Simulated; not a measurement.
# Timings for C5H5NSSi: r²SCAN, CCSD(T) and more

C5H5NSSi (SMILES N#Cc1cc([SiH3])cs1) has 13 atoms, and is taken here as neutral and with spin multiplicity 1. A run at the CCSD(T)/def2-SVP level (145 basis functions) needed 71 s, on 2 threads of an Intel Xeon at 2.5 GHz (Skylake/Cascade Lake).

Neighbour distances include: C–S 1.71 to 1.73 Å, Si–C 1.88 Å, C–N 1.16 Å, C–C 1.38 to 1.42 Å. Single points, computed with an electronic-structure code. Each run used 2 threads of an Intel Xeon at 2.5 GHz (Skylake/Cascade Lake).

| Method | Basis | Energy (hartree) | Correlation energy (hartree) | Wall time | Notes |
| --- | --- | --- | --- | --- | --- |
| MP2 | def2-TZVPP (340 functions) | −934.51041 | −1.26210 | 50 s | 16 frozen orbitals |
| CCSD(T) | def2-SVP (145 functions) | −933.85241 | −1.12416 | 71 s | 16 frozen orbitals |

No ratio is drawn from the two times, since the runs differ in settings.

Another geometry was used too. Neighbour distances include: C–S 1.71 to 1.74 Å, Si–C 1.88 Å, C–N 1.15 Å, C–C 1.37 to 1.41 Å. Single point, run with an electronic-structure code. Settings: def2-SVP (145 functions); no search from other starts. r²SCAN-D4 took 6.6 s on 2 threads of an Intel Xeon at 2.5 GHz (Skylake/Cascade Lake). Result: energy −935.35000 hartree, HOMO–LUMO gap 4.12 eV.

The CCSD(T)/def2-SVP run was launched with `dft run input.yaml --threads 2 --pin off --max-ram 5220MiB --events-out events.jsonl --progress --plain --runs-dir runs`.

Each time is the wall time of a single run on a shared host, where other jobs can slow it. The times of the program are those of a development build of December 2026. Unless noted, its times include a search for a lower state from other starts. The results hold for the settings shown, and need not be converged.
